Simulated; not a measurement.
What PBE and CCSDT(Q) cost for CMoO

CMoO has 3 atoms, and is taken here with a charge of +1 and with spin multiplicity 4, which need not be its ground state. A run at the CCSDT(Q)/def2-SVP level (59 basis functions) finished in 27 s, on one NVIDIA H100 GPU and 2 threads of an AMD EPYC 7R13 (Zen 3).

Neighbour distances: Mo–C 1.87 Å, C–O 1.16 Å. Single points, computed with an electronic-structure code. Settings: def2-SVP (59 functions); core potential.

Method    Energy (hartree)  Correlation energy (hartree)  Wall time  Hardware                                            Notes
PBE       −180.95604        –                             16 s       1 thread, AMD EPYC 7R13 (Zen 3)                     unrestricted
B97M-V    −181.02838        –                             42 s       1 thread, AMD EPYC 7R13 (Zen 3)                     unrestricted
r²SCAN    −181.02668        –                             29 s       1 thread, AMD EPYC 7R13 (Zen 3)                     unrestricted; also forces
HF        −179.87136        –                             7.0 s      1 thread, AMD EPYC 7R13 (Zen 3)                     unrestricted
B3LYP     −181.07198        –                             6.0 s      1 thread, AMD EPYC 7R13 (Zen 3)                     unrestricted
PBE0      −180.91780        –                             6.5 s      1 thread, AMD EPYC 7R13 (Zen 3)                     unrestricted; also forces
ωB97M-V   −180.93304        –                             27 s       1 thread, AMD EPYC 7R13 (Zen 3)                     unrestricted; also forces
B2PLYP    −180.76815        –                             23 s       1 thread, AMD EPYC 7R13 (Zen 3)                     6 frozen orbitals; unrestricted
RPA@PBE   −180.43724        −0.61340                      21 s       1 thread, AMD EPYC 7R13 (Zen 3)                     6 frozen orbitals; unrestricted
CCSD(T)   −180.27989        −0.41760                      51 s       1 thread, AMD EPYC 7R13 (Zen 3)                     6 frozen orbitals; restricted open-shell; also forces
CCSDT(Q)  −180.28407        −0.42177                      27 s       1 × NVIDIA H100 + 2 threads, AMD EPYC 7R13 (Zen 3)  6 frozen orbitals; restricted open-shell

No ratio to PBE is drawn for the higher levels, because of different hardware or settings or searches for a lower state. ⟨S²⟩ of the unrestricted determinant reaches 4.25, against 3.75 for a pure spin state. CCSDT(Q) lies 4.18 millihartree below CCSD(T).

The CCSDT(Q) run was launched with:
    dft run in.yaml --threads 2 --pin off --events-out ev --progress --plain --max-ram 24576MiB --backend cuda --devices 0, --max-vram 18GiB

Each time is the wall time of a single run on a host shared with other jobs, which makes it rough. Other jobs may have used the GPU too. The program was a development build of December 2026, and later builds may differ in speed. Unless noted, its times include a search for a lower state from other starts. The results hold for the settings shown, and need not be converged.
